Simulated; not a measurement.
C4H5NOSe: results and run times by method

C4H5NOSe (SMILES Nc1c[se]cc1O) has 12 atoms, and is taken here as neutral and with spin multiplicity 1. A run at the CCSD(T)/def2-SVP level (141 basis functions) took 1.8 min, on 2 threads of an Intel Xeon at 2.5 GHz (Skylake/Cascade Lake). Every run below took under five minutes.

Neighbour distances include: C–Se 1.88 Å, C–O 1.37 Å, C–N 1.39 Å, C–C 1.37 to 1.45 Å. Single points, run with an electronic-structure code. Each run used 2 threads of an Intel Xeon at 2.5 GHz (Skylake/Cascade Lake).

Method   Basis                       Energy (hartree)  Correlation energy (hartree)  Wall time  Notes
MP2      def2-TZVPP (304 functions)  −2684.96952       −1.35626                      50 s       15 frozen orbitals
CCSD(T)  def2-SVP (141 functions)    −2684.16868       −1.18310                      1.8 min    15 frozen orbitals

No ratio is drawn from the two times, since the runs differ in settings.

Another geometry was used too. Neighbour distances include: C–Se 1.86 Å, C–O 1.36 Å, C–N 1.38 Å, C–C 1.36 to 1.44 Å. Single point, run with an electronic-structure code. Settings: def2-SVP (141 functions); no search from other starts. r²SCAN-D4 took 6.3 s on 2 threads of an Intel Xeon at 2.5 GHz (Skylake/Cascade Lake). Result: energy −2686.27630 hartree, HOMO–LUMO gap 3.95 eV.

The CCSD(T)/def2-SVP run was launched with:
    dft run input.yaml --threads 2 --pin off --max-ram 5220MiB --events-out events.jsonl --progress --plain --runs-dir runs

Times are wall-clock times, each measured once on a shared host, where other jobs can slow it. The times of the program are those of a development build of December 2026. Unless noted, its times include a search for a lower state from other starts. The results hold for the settings shown, and need not be converged.
